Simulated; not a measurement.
# C4H5N3Si: results and run times by method

C4H5N3Si (SMILES N#Cn1ccnc1[SiH3]) has 13 atoms, and is taken here as neutral and with spin multiplicity 1. A run at the r²SCAN-D4/def2-SVP level (141 basis functions) needed 2.7 s, on 2 threads of an Intel Xeon 6975P-C (Granite Rapids).

Neighbour distances include: Si–C 1.88 Å, C–N 1.14 to 1.39 Å, C–C 1.36 Å, Si–H 1.45 to 1.46 Å. Single points, run with an electronic-structure code. Each run used 2 threads of an Intel Xeon 6975P-C (Granite Rapids).

| Method | Basis | Energy (hartree) | HOMO–LUMO gap (eV) | Wall time | Notes |
| --- | --- | --- | --- | --- | --- |
| r²SCAN-D4 | def2-SVP (141 functions) | −608.59743 | 4.73 | 2.7 s | no search from other starts |
| HF | STO-3G (49 functions) | −599.30562 | – | 0.30 s |  |

No ratio is drawn from the two times, since the runs differ in settings.

The r²SCAN-D4/def2-SVP run was launched with `dft run input.yaml --threads 2 --pin off --max-ram 5220MiB --events-out events.jsonl --progress --plain --runs-dir runs`.

Each time is the wall time of a single run on a shared host, where other jobs can slow it. The program was a development build of December 2026, and later builds may differ in speed. Unless noted, its times include a search for a lower state from other starts. Results belong to these settings; their convergence is not shown here.
